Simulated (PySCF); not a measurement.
# C3H2AlFN at 2 levels of theory: results, times and hardware

C3H2AlFN has 8 atoms, and is taken here with a charge of +1 and with spin multiplicity 1. A run at the PBE0-D3(BJ)/aug-cc-pVDZ level (160 basis functions) needed 4.7 s in PySCF, on 1 thread of an Arm Neoverse V2. Every run below took under ten seconds.

Neighbour distances include: Al–N 2.09 Å, C–F 1.29 Å, C–N 1.16 Å, C–C 1.35 to 1.40 Å. Single points, run with PySCF 2.14.0 (with in-house routines). Settings: density fitting. Each run used 1 thread of an Arm Neoverse V2.
- PBE0-D3(BJ) (aug-cc-pVDZ, 160 functions): 4.7 s; energy −511.89082 hartree, HOMO–LUMO gap 5.11 eV
- ωB97X-D3(BJ) (def2-TZVP, 204 functions): 7.3 s; energy −512.45832 hartree, HOMO–LUMO gap 9.40 eV

No cost ratio is given, since the runs differ in settings.

Each time is the wall time of a single run on a host shared with other jobs, which makes it rough. Results belong to these settings; their convergence is not shown here.
